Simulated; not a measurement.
How long does CCSD(T) take for C5H9N?

C5H9N has 15 atoms, and is taken here with a charge of +1 and with spin multiplicity 2. A run at the CCSD(T)/def2-TZVPP level (312 basis functions) finished in 70 s, on one NVIDIA H100 GPU and 2 threads of an AMD EPYC 7R13 (Zen 3). Every run below took under five minutes.

Neighbour distances: C–N 1.15 Å, C–C 1.45 to 1.53 Å, C–H 1.09 to 1.10 Å. Single points, run with an electronic-structure code. Settings: unrestricted. Each run used one NVIDIA H100 GPU and 2 threads of an AMD EPYC 7R13 (Zen 3).

Method     Basis                       Energy (hartree)  Correlation energy (hartree)  Wall time  Notes
PBE-D4     def2-TZVPP (312 functions)  −250.06603        –                             9.0 s
r²SCAN-D4  def2-TZVPP (312 functions)  −250.23682        –                             11 s
B3LYP-D4   def2-TZVPP (312 functions)  −250.40414        –                             9.5 s
PBE0-D4    def2-TZVPP (312 functions)  −250.07716        –                             7.5 s
ωB97M-V    def2-TZVPP (312 functions)  −250.24346        –                             10 s
B2PLYP     def2-TZVPP (312 functions)  −250.14071        –                             11 s       6 frozen orbitals
MP2        def2-QZVPP (612 functions)  −249.77527        −1.02668                      39 s       6 frozen orbitals
CCSD(T)    def2-TZVPP (312 functions)  −249.81621        −1.07899                      70 s       6 frozen orbitals

No ratio to PBE-D4/def2-TZVPP is drawn for the higher levels, because of different settings or searches for a lower state. The T1 diagnostic reaches 0.055, so coupled cluster is less dependable here than usual.

The CCSD(T)/def2-TZVPP run was launched with:
    dft run in.yaml --threads 2 --pin off --events-out ev --progress --plain --max-ram 22528MiB --backend cuda --devices 0, --max-vram 18GiB

Each time is the wall time of a single run on a host shared with other jobs, which makes it rough. Other jobs may have used the GPU too. The times of the program are those of a development build of December 2026. Unless noted, its times include a search for a lower state from other starts. The results hold for the settings shown, and need not be converged.
